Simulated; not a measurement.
# AgCu7O4 at 2 levels of theory: results, times and hardware

The system is a periodic cell of composition AgCu7O4. A run at the HSE06 level (48 atoms, 1×1×1 shifted k mesh) finished in 1.8 min, on one NVIDIA H100 GPU and 2 threads of an AMD EPYC 7R13 (Zen 3).

Cell: 48 atoms, edges of 8.564 Å, angles of 90°, 13.09 Å³ per atom. Single point with forces, populations, fields on a grid and analysis of states, run with an electronic-structure code. Settings: plane waves to 420 eV with PAW; a 1×1×1 shifted k mesh; no spin polarisation; symmetry off. HSE06 took 1.8 min on one NVIDIA H100 GPU and 2 threads of an AMD EPYC 7R13 (Zen 3). Result: gap 2.41 eV, largest force 0.073 eV/Å.

At one k point in this cell, the results of HSE06 may be off.

Starting cell: 48 atoms, space group P1, edges of 8.561 Å, angles of 90°, 13.07 Å³ per atom. Relaxation of the atoms and part of the cell, run with an electronic-structure code. Further output: populations. Settings: plane waves to 420 eV with PAW; a 1×1×1 shifted k mesh; no spin polarisation; symmetry off. PBEsol took 82 s on one NVIDIA H100 GPU and 2 threads of an AMD EPYC 7R13 (Zen 3). Result: relaxed volume 13.09 Å³/atom, gap 0.95 eV.

The HSE06 run was launched with `dft run in.yaml --threads 2 --pin off --max-ram 30400MiB --runs-dir r --events-out ev --progress --plain --backend cuda --devices 0, --max-vram 18GiB`.

Times are wall-clock times, each measured once on a host shared with other jobs, which makes it rough. Other jobs may have used the GPU too. The times of the program are those of a development build of December 2026. Gaps are read on the k mesh, which can miss the band edges. The 1×1×1 mesh is coarse, and a denser one would cost more. Results belong to these settings; their convergence is not shown here.
